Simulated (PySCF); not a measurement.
# Timings for C9H13F3O4: HCTH407 and CAM-B3LYP

C9H13F3O4 (SMILES CC(=O)OC(C)CC(OC(C)=O)C(F)(F)F) has 29 atoms, and is taken here as neutral and with spin multiplicity 1. An NMR calculation at the CAM-B3LYP/6-31G* level (250 basis functions) needed 2.1 min in PySCF, on 1 thread of an Arm Neoverse V2. Every run below took under five minutes.

Neighbour distances: C–F 1.33 to 1.34 Å, C–O 1.20 to 1.43 Å, C–C 1.50 to 1.54 Å, C–H 1.09 to 1.10 Å. NMR calculation, computed with PySCF 2.14.0 (with in-house routines). Settings: 6-31G* (250 functions); density fitting. CAM-B3LYP took 2.1 min on 1 thread of an Arm Neoverse V2. Result: mean C shielding 119.3 ppm, mean H shielding 30.10 ppm, HOMO–LUMO gap 10.71 eV.

Another geometry was used too. Neighbour distances: C–F 1.33 to 1.34 Å, C–O 1.20 to 1.44 Å, C–C 1.50 to 1.54 Å, C–H 1.09 to 1.10 Å. NMR calculation, run with PySCF 2.14.0 (with in-house routines). Settings: 6-31G* (250 functions); density fitting. HCTH407 took 1.8 min on 1 thread of an Arm Neoverse V2. Result: mean C shielding 117.0 ppm, mean H shielding 30.04 ppm, HOMO–LUMO gap 5.23 eV.

Times are wall-clock times, each measured once on a host shared with other jobs, which makes it rough. The results hold for the settings shown, and need not be converged.
